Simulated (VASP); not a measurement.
# TaW7S16: results and run times by method

The system is a supercell of composition TaW7S16 with a charge of +1 per cell. A run at the r²SCAN level (24 atoms, 4×4×2 k mesh) needed 59 min in VASP, with 1 MPI rank on a virtual AMD Turin.

Cell: 24 atoms, edges of 6.360, 6.360 and 12.500 Å, angles of 90°, 90° and 120°, 18.24 Å³ per atom. Single points with forces and stress, computed with VASP 6.6.1. Settings: plane waves to 520 eV with PAW (S, Ta_pv, W_sv); a 4×4×2 k mesh; no spin polarisation.
- PBE: 10 min with 1 MPI rank on an Intel Xeon 6975P-C (Granite Rapids); no gap, largest force 0.025 eV/Å
- r²SCAN (also field gradients): 59 min with 1 MPI rank on a virtual AMD Turin; no gap, largest force 0.247 eV/Å

No ratio is drawn from the two times, since the runs differ in hardware and settings. The time of r²SCAN includes a first step with PBE, which took 13 min. A busy host probably lengthened the run of r²SCAN.

Each step of the r²SCAN run was launched with `mpirun -np 1 vasp_std > vasp.out`.

Times are wall-clock times, each measured once on a host shared with other jobs, which makes it rough. The results hold for the settings shown, and need not be converged.
